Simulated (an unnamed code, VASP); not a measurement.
# LiHf2As3 at 2 levels of theory: results, times and hardware

The system is a crystal of composition LiHf2As3. A relaxation of cell and atoms at the r²SCAN+rVV10 level (6 atoms, 6×6×6 k mesh) finished in 71 min in VASP, with 1 MPI rank on an AMD EPYC (Zen 5).

Starting cell: 6 atoms, space group P6/mmm, edges of 6.710, 6.710 and 3.595 Å, angles of 90°, 90° and 120°, 23.36 Å³ per atom. Relaxation of cell and atoms, computed with VASP 6.6.1. Settings: plane waves to 830 eV with PAW (As, Hf_pv, Li_sv); a 6×6×6 k mesh; no spin polarisation. r²SCAN+rVV10 took 71 min with 1 MPI rank on an AMD EPYC (Zen 5). Result: relaxed volume 23.87 Å³/atom, no gap.

The time of r²SCAN+rVV10 includes a first relaxation with PBE, which took 11 min.

Starting cell: 6 atoms, space group P6/mmm, edges of 6.200, 6.200 and 3.422 Å, angles of 90°, 90° and 120°, 18.99 Å³ per atom. Relaxation of cell and atoms, computed with the unnamed code. Further output: fields on a grid. Settings: plane waves to 420 eV with PAW; a 6×6×6 k mesh; no spin polarisation; PBEsol on 2 threads of an AMD EPYC 7R13 (Zen 3). Result: relaxed volume 23.36 Å³/atom, no gap.

Each step of the r²SCAN+rVV10 run was launched with `mpirun -np 1 vasp_std > vasp.out`.

Times are wall-clock times, each measured once on a shared host, where other jobs can slow it. The unnamed code was a development build of December 2026. The results hold for the settings shown, and need not be converged.
